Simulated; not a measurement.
# What PBE and CCSD(T) cost for Ca3

Ca3 has 3 atoms, and is taken here with a charge of −1 and with spin multiplicity 2. A run at the CCSD(T)/def2-TZVPD level (108 basis functions) finished in 9.5 s, on 4 threads of an Arm Neoverse V2, building on an earlier run. Every run below took under a minute.

Neighbour distances: Ca–Ca 3.70 Å. Single points, computed with an electronic-structure code. Settings: unrestricted; no search from other starts. Each run used 4 threads of an Arm Neoverse V2.

| Method | Basis | Energy (hartree) | Correlation energy (hartree) | Wall time | Notes |
| --- | --- | --- | --- | --- | --- |
| LDA | def2-TZVPD (108 functions) | −2027.20832 | – | 1.1 s | started from an earlier run |
| PBE | def2-TZVPD (108 functions) | −2032.06179 | – | 2.0 s | started from an earlier run |
| B97M-V | def2-TZVPD (108 functions) | −2032.20548 | – | 11 s | started from an earlier run |
| r²SCAN | def2-TZVPD (108 functions) | −2032.60097 | – | 8.5 s | started from an earlier run |
| HF | STO-3G (39 functions) | −2009.83319 | – | 0.20 s |  |
| BHLYP | def2-TZVPD (108 functions) | −2032.73582 | – | 4.8 s | started from an earlier run |
| HSE06 | def2-TZVPD (108 functions) | −2032.17232 | – | 3.4 s | started from an earlier run |
| ωB97M-V | def2-TZVPD (108 functions) | −2032.62371 | – | 15 s | started from an earlier run |
| MP2 | def2-TZVPD (108 functions) | −2030.84221 | −0.57698 | 1.4 s | 15 frozen orbitals; started from an earlier run |
| RPA@PBE | def2-TZVPD (108 functions) | −2031.23417 | −1.02874 | 2.9 s | 15 frozen orbitals; started from an earlier run |

No ratio to PBE/def2-TZVPD is drawn for the higher levels, because of a start from an earlier run. The highest filled level lies above zero in at least one run, where the extra charge is then held only by the finite basis. ⟨S²⟩ of the unrestricted determinant reaches 2.59, against 0.75 for a pure spin state.

Another geometry was used too. Neighbour distances: Ca–Ca 3.92 to 3.93 Å. Single points, run with an electronic-structure code. Settings: def2-TZVPD (108 functions); unrestricted; no search from other starts; started from an earlier run. Each run used 4 threads of an Arm Neoverse V2.

| Method | Energy (hartree) | Correlation energy (hartree) | Wall time | Notes |
| --- | --- | --- | --- | --- |
| PBE | −2032.05968 | – | 2.4 s |  |
| CCSD(T) | −2030.95642 | −0.68769 | 9.5 s | 15 frozen orbitals |

No ratio is drawn from the two times, since the runs differ in settings. The highest filled level lies above zero in at least one run, where the extra charge is then held only by the finite basis. ⟨S²⟩ of the unrestricted determinant reaches 2.60, against 0.75 for a pure spin state. The T1 diagnostic reaches 0.091, so coupled cluster is less dependable here than usual.

The CCSD(T)/def2-TZVPD run was launched with `dft run in.yaml --threads 4 --pin off --events-out ev --progress --plain --max-ram 3916MiB`.

Times are wall-clock times, each measured once on a host shared with other jobs, which makes it rough. The times of the program are those of a development build of December 2026. Results belong to these settings; their convergence is not shown here.
